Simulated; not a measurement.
MgZr7O16: results and run times by method

The system is a supercell of composition MgZr7O16 with a charge of −1 per cell. A run at the PBE0 level (24 atoms, 1×1×1 shifted k mesh) needed 47 s, on 8 threads of an Intel Xeon Platinum 8488C (Sapphire Rapids), building on an earlier run. Every run below took under a minute.

Cell: 24 atoms, edges of 7.358 Å, angles of 121°, 121° and 88.2°, 11.55 Å³ per atom. Single points with forces, computed with an electronic-structure code. Settings: plane waves to 420 eV with PAW (an earlier set); a 1×1×1 shifted k mesh; spin-polarised; total moment held. Hardware for each run: 8 threads of an Intel Xeon Platinum 8488C (Sapphire Rapids).

Method  Gap (eV)  Largest force (eV/Å)  Net moment (μB)  Wall time  Notes
PBE     0.04      0.877                 1.00             2.9 s
PBE0    1.49      1.098                 1.00             47 s       started from an earlier run

No cost ratio is given, since the runs differ in settings. The gap is 1.45 eV wider with PBE0 than with PBE. At one k point in this cell, the results of PBE0 may be off. The forces show that the atoms are well away from equilibrium.

The PBE0 run was launched with:
    dft run input.yaml --threads 8 --pin off --max-ram 18841MiB --backend cpu --events-out ev --progress --plain --runs-dir out

Times are wall-clock times, each measured once on a host shared with other jobs, which makes it rough. The program was a development build of December 2026, and later builds may differ in speed. With spin, its times can include a search for a lower state. Gaps lie between the cell's highest filled and lowest empty level on the k mesh. The 1×1×1 mesh is coarse, and a denser one would cost more. The results hold for the settings shown, and need not be converged.
